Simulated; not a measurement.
# What PBE and r²SCAN cost for SrCl

The system is a periodic cell of composition SrCl. A run at the r²SCAN level (4 atoms, 12×12×6 k mesh) finished in 3.0 min, on 1 thread of an Intel Xeon 6975P-C (Granite Rapids).

Cell: 4 atoms, edges of 4.492, 4.492 and 9.584 Å, angles of 103.5°, 103.5° and 60.1°, 40.37 Å³ per atom. Single points with forces, stress, bands on a path, DOS, Bader charges, populations and fields on a grid, computed with an electronic-structure code. Settings: a 12×12×6 k mesh; no spin polarisation. Each one ran with 1 thread of an Intel Xeon 6975P-C (Granite Rapids).
- PBE (plane waves to 420 eV with PAW): 99 s; no gap, pressure 0.0 GPa, largest force 0.003 eV/Å
- r²SCAN (plane waves to 500 eV with PAW): 3.0 min; no gap, pressure −0.3 GPa, largest force 0.096 eV/Å

No cost ratio is given, since the runs differ in settings.

The r²SCAN run was launched with `dft run input.yaml --threads 1 --pin off --max-ram 2560MiB --backend cpu --events-out ev --progress --plain --runs-dir out`.

Times are wall-clock times, each measured once on a host shared with other jobs, which makes it rough. The program was a development build of December 2026, and later builds may differ in speed. Results belong to these settings; their convergence is not shown here.
